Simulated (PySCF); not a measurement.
Timings for C6H5FOS2: mPW1PW91 and B3LYP

C6H5FOS2 (SMILES O=Cc1cc(CF)sc1S) has 15 atoms, and is taken here as neutral and with spin multiplicity 1. A run at the B3LYP/def2-SVP level (173 basis functions) took 21 s in PySCF, on 1 thread of an Arm Neoverse N1. Every run below took under a minute.

Neighbour distances include: C–S 1.72 to 1.75 Å, C–F 1.37 Å, C–O 1.22 Å, C–C 1.35 to 1.49 Å. NMR calculation, computed with PySCF 2.14.0 (with in-house routines). Settings: pcSseg-1 (209 functions); density fitting; continuum solvent, acetonitrile. mPW1PW91 took 57 s on 1 thread of an Arm Neoverse N1. Result: mean C shielding 42.5 ppm, mean H shielding 23.23 ppm, HOMO–LUMO gap 4.44 eV.

The geometry is the same as above. Single point, run with PySCF 2.14.0 (with in-house routines). Settings: def2-SVP (173 functions); density fitting; continuum solvent, acetonitrile. B3LYP took 21 s on 1 thread of an Arm Neoverse N1. Result: energy −1202.55515 hartree, HOMO–LUMO gap 4.10 eV, dipole 2.95 D.

Each time is the wall time of a single run on a shared host, where other jobs can slow it. Results belong to these settings; their convergence is not shown here.
